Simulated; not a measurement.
# The cost of calculations on Rb2F3

Rb2F3 has 5 atoms, and is taken here as neutral and with spin multiplicity 4, which need not be its ground state. A run at the CCSD(T)/def2-SVP level (90 basis functions) needed 11 s, on 4 threads of an Arm Neoverse V2, building on an earlier run. Every run below took under a minute.

Neighbour distances: Rb–Rb 4.30 Å, Rb–F 2.72 to 2.85 Å. Single points, run with an electronic-structure code. Settings: unrestricted; no search from other starts. Hardware for each run: 4 threads of an Arm Neoverse V2.

| Method | Basis | Energy (hartree) | Correlation energy (hartree) | Wall time | Notes |
| --- | --- | --- | --- | --- | --- |
| PBE-D4 | def2-TZVP (159 functions) | −347.49731 | – | 3.7 s | core potential; started from an earlier run |
| revPBE-D4 | def2-TZVP (159 functions) | −347.72941 | – | 3.7 s | core potential; started from an earlier run |
| r²SCAN-D4 | def2-TZVP (159 functions) | −347.67894 | – | 7.5 s | core potential; started from an earlier run |
| HF | STO-3G (59 functions) | −6109.21372 | – | 0.80 s |  |
| BHLYP-D4 | def2-TZVP (159 functions) | −347.55145 | – | 9.0 s | core potential; started from an earlier run |
| PBE0-D4 | def2-TZVP (159 functions) | −347.46815 | – | 4.2 s | core potential; started from an earlier run |
| r²SCAN0-D4 | def2-TZVP (159 functions) | −347.59044 | – | 8.5 s | core potential; started from an earlier run |
| MP2 | def2-TZVP (159 functions) | −346.80303 | −0.84940 | 2.6 s | 3 frozen orbitals; core potential; started from an earlier run |
| RPA@PBE | def2-TZVP (159 functions) | −347.29381 | −1.43550 | 6.0 s | 3 frozen orbitals; core potential; started from an earlier run |
| CCSD(T) | def2-SVP (90 functions) | −346.26388 | −0.68458 | 11 s | 3 frozen orbitals; core potential; started from an earlier run |

No ratio to PBE-D4/def2-TZVP is drawn for the higher levels, because of different settings or a start from an earlier run.

The CCSD(T)/def2-SVP run was launched with `dft run in.yaml --threads 4 --pin off --events-out ev --progress --plain --max-ram 3916MiB`.

Times are wall-clock times, each measured once on a host shared with other jobs, which makes it rough. The times of the program are those of a development build of December 2026. The results hold for the settings shown, and need not be converged.
